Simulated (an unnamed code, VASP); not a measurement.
What r²SCAN cost for Ti4

The system is an interface cell of composition Ti4. A relaxation of the atoms and part of the cell at the r²SCAN level (4 atoms, 18×18×9 k mesh) finished in 22 s in the unnamed code, on 4 threads of an Intel Xeon 6975P-C (Granite Rapids).

Starting cell: 4 atoms, edges of 2.932, 2.932 and 9.301 Å, angles of 90°, 90° and 120°. Relaxation of the atoms and part of the cell, run with the unnamed code. Further output: fields on a grid. Settings: plane waves to 500 eV with PAW (an earlier set); an 18×18×9 k mesh; no spin polarisation. r²SCAN took 22 s on 4 threads of an Intel Xeon 6975P-C (Granite Rapids). Result: no gap.

Another structure of this composition: 4 atoms, edges of 2.936, 2.936 and 9.360 Å, angles of 90°, 90° and 120°. Single point with forces and stress, run with VASP 6.6.1. Settings: plane waves to 400 eV with PAW (Ti_sv); an 18×18×9 k mesh; no spin polarisation; PBE. Result: no gap.

The r²SCAN run was launched with:
    dft run input.yaml --threads 4 --pin off --max-ram 10240MiB --backend cpu --events-out ev --progress --plain --runs-dir out

Each time is the wall time of a single run on a host shared with other jobs, which makes it rough. The unnamed code was a development build of December 2026, and later builds may differ in speed. Results belong to these settings; their convergence is not shown here.
